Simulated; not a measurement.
How long does CCSD(T) take for C5H5Cl2NbO?

C5H5Cl2NbO has 14 atoms, and is taken here as neutral and with spin multiplicity 1. A run at the CCSD(T)/def2-SVP level (176 basis functions) needed 3.0 min, on 4 threads of an Arm Neoverse V1, building on an earlier run. Every run below took under five minutes.

Neighbour distances include: Nb–Cl 2.33 Å, Nb–O 1.72 Å, Nb–C 2.42 to 2.59 Å, C–C 1.42 to 1.43 Å. Single points, computed with an electronic-structure code. Settings: no search from other starts; core potential; started from an earlier run. Hardware for each run: 4 threads of an Arm Neoverse V1.

Method     Basis                      Energy (hartree)  Correlation energy (hartree)  HOMO–LUMO gap (eV)  Dipole (D)  Wall time  Notes
PBE-D4     def2-TZVP (330 functions)  −1245.85031       –                             3.05                –           7.0 s
r²SCAN-D4  def2-TZVP (330 functions)  −1246.34238       –                             3.34                –           15 s
HF         def2-TZVP (330 functions)  −1242.78793       –                             10.87               –           10 s
B3LYP-D4   def2-TZVP (330 functions)  −1246.57107       –                             4.50                –           15 s
PBE0-D4    def2-TZVP (330 functions)  −1245.88842       –                             4.94                4.69        20 s       also forces
B2PLYP     def2-TZVP (330 functions)  −1245.92538       –                             –                   –           24 s       16 frozen orbitals
MP2        def2-TZVP (330 functions)  −1244.64411       −1.85617                      –                   –           16 s       16 frozen orbitals
RPA@PBE    def2-TZVP (330 functions)  −1245.45475       −2.78088                      –                   –           24 s       16 frozen orbitals
CCSD(T)    def2-SVP (176 functions)   −1243.71999       −1.56607                      –                   –           3.0 min    16 frozen orbitals

No ratio to PBE-D4/def2-TZVP is drawn for the higher levels, because of different settings or a start from an earlier run.

The CCSD(T)/def2-SVP run was launched with:
    dft run in.yaml --threads 4 --pin off --events-out ev --progress --plain --max-ram 4787MiB

Times are wall-clock times, each measured once on a shared host, where other jobs can slow it. The times of the program are those of a development build of December 2026. Results belong to these settings; their convergence is not shown here.
